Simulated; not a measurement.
# Timings for C2H5AlFLi: HF and r²SCAN

C2H5AlFLi has 10 atoms, and is taken here as neutral and with spin multiplicity 1. A run at the r²SCAN-D4/def2-SVP level (94 basis functions) took 1.9 s, on 2 threads of an Arm Neoverse V2. Every run below took under ten seconds.

Neighbour distances include: Al–F 1.69 Å, Al–C 1.95 Å, Li–Al 2.81 Å, C–C 1.54 Å. Single points, run with an electronic-structure code. Hardware for each run: 2 threads of an Arm Neoverse V2.
- r²SCAN-D4 (def2-SVP, 94 functions; no search from other starts): 1.9 s; energy −428.71352 hartree
- HF (STO-3G, 34 functions): 0.12 s; energy −422.12205 hartree

No ratio is drawn from the two times, since the runs differ in settings.

The r²SCAN-D4/def2-SVP run was launched with `dft run input.yaml --threads 2 --pin off --max-ram 4350MiB --events-out events.jsonl --progress --plain --runs-dir runs`.

Times are wall-clock times, each measured once on a host shared with other jobs, which makes it rough. The program was a development build of December 2026, and later builds may differ in speed. Unless noted, its times include a search for a lower state from other starts. The results hold for the settings shown, and need not be converged.
